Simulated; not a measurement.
# C8H4 at 2 levels of theory: results, times and hardware

C8H4 (SMILES C#Cc1cc2ccc1=2) has 12 atoms, and is taken here as neutral and with spin multiplicity 1. A run at the r²SCAN-D4/def2-SVP level (132 basis functions) needed 1.5 s, on 4 threads of an Arm Neoverse V2.

Neighbour distances: C–C 1.20 to 1.58 Å, C–H 1.05 to 1.08 Å. Single points, computed with an electronic-structure code. Hardware for each run: 4 threads of an Arm Neoverse V2.

| Method | Basis | Energy (hartree) | Wall time | Notes |
| --- | --- | --- | --- | --- |
| r²SCAN-D4 | def2-SVP (132 functions) | −306.56214 | 1.5 s | no search from other starts |
| HF | STO-3G (44 functions) | −301.17330 | 0.16 s |  |

No cost ratio is given, since the runs differ in settings.

The r²SCAN-D4/def2-SVP run was launched with `dft run input.yaml --threads 4 --pin off --max-ram 7830MiB --events-out events.jsonl --progress --plain --runs-dir runs`.

Times are wall-clock times, each measured once on a host shared with other jobs, which makes it rough. The times of the program are those of a development build of December 2026. Unless noted, its times include a search for a lower state from other starts. Results belong to these settings; their convergence is not shown here.
